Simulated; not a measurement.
# CH4AlLiO: results and run times by method

CH4AlLiO has 8 atoms, and is taken here as neutral and with spin multiplicity 1. A run at the r²SCAN-D4/def2-SVP level (75 basis functions) finished in 2.0 s, on 1 thread of an Arm Neoverse V1. Every run below took under ten seconds.

Neighbour distances include: Al–O 1.87 Å, Al–C 2.13 Å, Li–Al 2.55 Å, C–O 1.21 Å. No bond of normal length joins CH2AlLiO, H and H, which come within 0.84 Å. Single points, run with an electronic-structure code. Each run used 1 thread of an Arm Neoverse V1.

| Method | Basis | Energy (hartree) | Wall time | Notes |
| --- | --- | --- | --- | --- |
| r²SCAN-D4 | def2-SVP (75 functions) | −365.31135 | 2.0 s | no search from other starts |
| HF | STO-3G (28 functions) | −359.78675 | 0.16 s |  |

No ratio is drawn from the two times, since the runs differ in settings.

The r²SCAN-D4/def2-SVP run was launched with `dft run input.yaml --threads 1 --pin off --max-ram 2610MiB --events-out events.jsonl --progress --plain --runs-dir runs`.

Times are wall-clock times, each measured once on a host shared with other jobs, which makes it rough. The program was a development build of December 2026, and later builds may differ in speed. Unless noted, its times include a search for a lower state from other starts. The results hold for the settings shown, and need not be converged.
